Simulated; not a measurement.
How long does B2PLYP take for CH4F2N2Si?

CH4F2N2Si (SMILES N[SiH](F)N=CF) has 10 atoms, and is taken here as neutral and with spin multiplicity 3, which need not be its ground state. A run at the B2PLYP/def2-SVP level (108 basis functions) needed 15 s, on 4 threads of an Intel Xeon 6975P-C (Granite Rapids).

Neighbour distances include: Si–F 1.61 Å, Si–N 1.69 to 1.72 Å, C–F 1.33 Å, C–N 1.24 Å. Single point, computed with an electronic-structure code. Settings: def2-mTZVPP (162 functions); unrestricted. LDA took 1.6 s on 4 threads of an Intel Xeon 6975P-C (Granite Rapids). Result: energy −635.59876 hartree.

Another geometry was used too. Neighbour distances include: Si–F 1.47 Å, Si–N 1.44 to 1.55 Å, C–F 1.23 Å, C–N 1.44 Å. No bond of normal length joins CH2F2N2Si, H and H, which come within 1.59 Å. The geometry need not be a minimum. Single point with forces, computed with an electronic-structure code. Settings: def2-SVP (108 functions); unrestricted. B2PLYP (10 frozen orbitals) took 15 s on 4 threads of an Intel Xeon 6975P-C (Granite Rapids). Result: energy −638.03911 hartree.

The B2PLYP/def2-SVP run was launched with:
    dft run in.yaml --threads 4 --pin off --events-out ev --progress --plain --max-ram 10444MiB

Each time is the wall time of a single run on a host shared with other jobs, which makes it rough. The times of the program are those of a development build of December 2026. Unless noted, its times include a search for a lower state from other starts. The results hold for the settings shown, and need not be converged.
